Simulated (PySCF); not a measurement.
# How long does B3LYP take for CH7B3ClN?

CH7B3ClN (SMILES BN(B)B(C)Cl) has 13 atoms, and is taken here as neutral and with spin multiplicity 1. An NMR calculation at the B3LYP/pcSseg-1 level (144 basis functions) took 10 s in PySCF, on 1 thread of an Arm Neoverse V1.

Neighbour distances include: B–Cl 1.77 Å, B–N 1.44 to 1.46 Å, B–C 1.57 Å, C–H 1.10 Å. NMR calculations, computed with PySCF 2.14.0 (with in-house routines). Settings: pcSseg-1 (144 functions); density fitting. Each run used 1 thread of an Arm Neoverse V1.

| Method | Mean C shielding (ppm) | Mean H shielding (ppm) | HOMO–LUMO gap (eV) | Wall time |
| --- | --- | --- | --- | --- |
| KT2 | 171.7 | 27.14 | 4.72 | 17 s |
| PBE | 167.6 | 27.00 | 4.58 | 17 s |
| B3LYP | 167.4 | 27.36 | 6.55 | 10 s |
| B97-2 | 172.2 | 27.36 | 6.79 | 11 s |
| PBE0 | 172.4 | 27.15 | 7.00 | 10 s |

At the same numerical settings on the same kind of machine, PBE0 took about 0.60 times as long as PBE. A ratio under one can come from fewer iterations or a quieter host.

Times are wall-clock times, each measured once on a shared host, where other jobs can slow it. Results belong to these settings; their convergence is not shown here.
